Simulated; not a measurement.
# What PBE and CCSD(T) cost for C2H3BS

C2H3BS has 7 atoms, and is taken here as neutral and with spin multiplicity 1. A run at the CCSD(T)/def2-TZVPP level (177 basis functions) needed 29 s, on 2 threads of an Arm Neoverse V2.

Neighbour distances include: C–S 1.77 to 1.80 Å, C–C 1.46 Å, B–C 1.37 Å, C–H 1.09 Å. Single points, run with an electronic-structure code. Settings: def2-TZVPP (177 functions). Hardware for each run: 2 threads of an Arm Neoverse V2.
- PBE-D4: 1.6 s; energy −500.69295 hartree
- r²SCAN-D4: 7.0 s; energy −500.90954 hartree
- B3LYP-D4: 2.3 s; energy −501.03352 hartree
- PBE0-D4: 2.2 s; energy −500.73427 hartree, HOMO–LUMO gap 3.75 eV
- ωB97M-V: 8.0 s; energy −500.93251 hartree
- CCSD(T) (8 frozen orbitals): 29 s; energy −500.28070 hartree, correlation energy −0.64652 hartree

On like hardware and at like settings, ωB97M-V took about 5.2 times as long as PBE-D4, and CCSD(T) about 19 times. No ratio to PBE-D4 is drawn for r²SCAN-D4, because of possibly different loads on the hosts.

The CCSD(T) run was launched with `dft run in.yaml --threads 2 --pin off --events-out ev --progress --plain --max-ram 4352MiB`.

Each time is the wall time of a single run on a host shared with other jobs, which makes it rough. The times of the program are those of a development build of December 2026. Unless noted, its times include a search for a lower state from other starts. Results belong to these settings; their convergence is not shown here.
